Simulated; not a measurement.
ZrS2: results and run times by method

ZrS2 has 3 atoms, and is taken here as neutral and with spin multiplicity 1. A run at the CCSD(T)/def2-TZVPD level (132 basis functions) finished in 6.0 s, on 4 threads of an Arm Neoverse V2, building on an earlier run.

Neighbour distances: Zr–S 2.36 Å, S–S 2.09 Å. Single points, run with an electronic-structure code. Settings: no search from other starts; core potential; started from an earlier run. Each run used 4 threads of an Arm Neoverse V2.

Method        Basis                       Energy (hartree)  Correlation energy (hartree)  HOMO–LUMO gap (eV)  Dipole (D)  Wall time  Notes
PBE-D4        def2-TZVP (114 functions)   −843.13344        –                             0.40                2.64        0.90 s     also forces
revPBE-D4     def2-TZVP (114 functions)   −843.35853        –                             0.42                –           0.80 s
r²SCAN-D4     def2-TZVP (114 functions)   −843.41054        –                             0.72                –           1.9 s
BHLYP-D4      def2-TZVP (114 functions)   −843.34682        –                             3.85                –           1.4 s
CAM-B3LYP-D4  def2-TZVP (114 functions)   −843.41516        –                             4.45                –           1.3 s
ωB97X-V       def2-TZVP (114 functions)   −843.27449        –                             6.19                –           4.8 s
PBE-QIDH      def2-TZVP (114 functions)   −842.90319        –                             –                   –           2.2 s      10 frozen orbitals
MP2           def2-TZVP (114 functions)   −842.22790        −0.63609                      –                   –           0.80 s     10 frozen orbitals
RPA@PBE       def2-TZVP (114 functions)   −842.54315        −1.00356                      –                   –           2.3 s      10 frozen orbitals
CCSD(T)       def2-TZVPD (132 functions)  −842.29054        −0.69786                      –                   –           6.0 s      10 frozen orbitals

No ratio to PBE-D4/def2-TZVP is drawn for the higher levels, since the runs differ in settings.

The CCSD(T)/def2-TZVPD run was launched with:
    dft run in.yaml --threads 4 --pin off --events-out ev --progress --plain --max-ram 3916MiB

Each time is the wall time of a single run on a host shared with other jobs, which makes it rough. The program was a development build of December 2026, and later builds may differ in speed. Results belong to these settings; their convergence is not shown here.
